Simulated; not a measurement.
Timings for Au3H6: PBE, PBE0 and more

Au3H6 has 9 atoms, and is taken here with a charge of −1 and with spin multiplicity 3, which need not be its ground state. A run at the PBE0-D4/def2-TZVPD level (183 basis functions) finished in 8.5 s, on 4 threads of an Arm Neoverse V2.

Neighbour distances: Au–Au 2.69 to 2.75 Å, Au–H 1.60 to 1.94 Å. Single points, computed with an electronic-structure code. Settings: def2-TZVPD (183 functions); unrestricted; no search from other starts; core potential. Each one ran with 4 threads of an Arm Neoverse V2.

Method     Energy (hartree)  Wall time  Notes
PBE-D4     −410.92942        4.1 s      started from an earlier run
r²SCAN-D4  −410.98846        12 s       started from an earlier run
PBE0-D4    −410.77752        8.5 s

No ratio to PBE-D4 is drawn for r²SCAN-D4 or PBE0-D4, because of different settings or a start from an earlier run. The highest filled level lies above zero in at least one run, where the extra charge is then held only by the finite basis.

The PBE0-D4 run was launched with:
    dft run in.yaml --threads 4 --pin off --events-out ev --progress --plain --max-ram 3916MiB

Times are wall-clock times, each measured once on a shared host, where other jobs can slow it. The program was a development build of December 2026, and later builds may differ in speed. The results hold for the settings shown, and need not be converged.
